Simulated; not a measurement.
# The cost of calculations on CH8AlSi2

CH8AlSi2 (SMILES [AlH2][CH]([SiH2+])[SiH3]) has 12 atoms, and is taken here with a charge of +1 and with spin multiplicity 1. A run at the r²SCAN-D4/def2-SVP level (108 basis functions) took 2.4 s, on 2 threads of an Intel Xeon Platinum 8259CL (Cascade Lake). Every run below took under ten seconds.

Neighbour distances include: Si–C 1.83 to 1.99 Å, Al–C 2.06 Å, Si–H 1.46 to 1.47 Å, Al–H 1.53 to 1.54 Å. Single points, run with an electronic-structure code. Each run used 2 threads of an Intel Xeon Platinum 8259CL (Cascade Lake).
- r²SCAN-D4 (def2-SVP, 108 functions; no search from other starts): 2.4 s; energy −863.61302 hartree, HOMO–LUMO gap 2.90 eV
- HF (STO-3G, 40 functions): 0.40 s; energy −852.09776 hartree

No cost ratio is given, since the runs differ in settings.

The r²SCAN-D4/def2-SVP run was launched with `dft run input.yaml --threads 2 --pin off --max-ram 4350MiB --events-out events.jsonl --progress --plain --runs-dir runs`.

Times are wall-clock times, each measured once on a host shared with other jobs, which makes it rough. The program was a development build of December 2026, and later builds may differ in speed. Unless noted, its times include a search for a lower state from other starts. The results hold for the settings shown, and need not be converged.
